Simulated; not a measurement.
C4H16O8SiTi: results and run times by method

C4H16O8SiTi has 30 atoms, and is taken here as neutral and with spin multiplicity 1. A run at the CCSD(T)/def2-SVP level (275 basis functions) needed 14 s, on one NVIDIA H100 GPU and 4 threads of an AMD EPYC 7R13 (Zen 3). Every run below took under a minute.

Neighbour distances include: Ti–Si 3.00 Å, Ti–O 1.78 to 2.14 Å, Si–O 1.65 to 1.88 Å, C–O 1.40 Å. The geometry comes from a search for a transition state. Single points, run with an electronic-structure code. Each run used one NVIDIA H100 GPU and 4 threads of an AMD EPYC 7R13 (Zen 3).

Method     Basis                     Energy (hartree)  Dipole (D)  Wall time  Notes
LDA        def2-TZVPP                −1894.58957       1.99        3.5 s      also forces
PBE-D4     def2-TZVPP                −1902.34108       1.88        3.5 s      also forces
B97M-V     def2-TZVPP                −1903.06425       1.85        5.5 s      also forces
r²SCAN-D4  def2-TZVPP                −1903.11266       1.95        4.0 s      also forces
B3LYP-D4   def2-TZVPP                −1903.61990       2.02        3.8 s      also forces
PBE0-D4    def2-TZVPP                −1902.38403       2.00        3.6 s      also forces
ωB97M-V    def2-TZVPP                −1903.18589       1.99        6.4 s      also forces
B2PLYP     def2-TZVPP                −1902.71365       –           5.2 s
MP2        def2-TZVPP                −1900.91495       –           3.6 s
CCSD(T)    def2-SVP (275 functions)  −1899.21690       –           14 s

No ratio to PBE-D4/def2-TZVPP is drawn for the higher levels, because of different settings or a GPU on a shared host.

Times are wall-clock times, each measured once on a shared host, where other jobs can slow it. Other jobs may have used the GPU too. The times of the program are those of a development build of December 2026. Unless noted, its times include a search for a lower state from other starts. The results hold for the settings shown, and need not be converged.
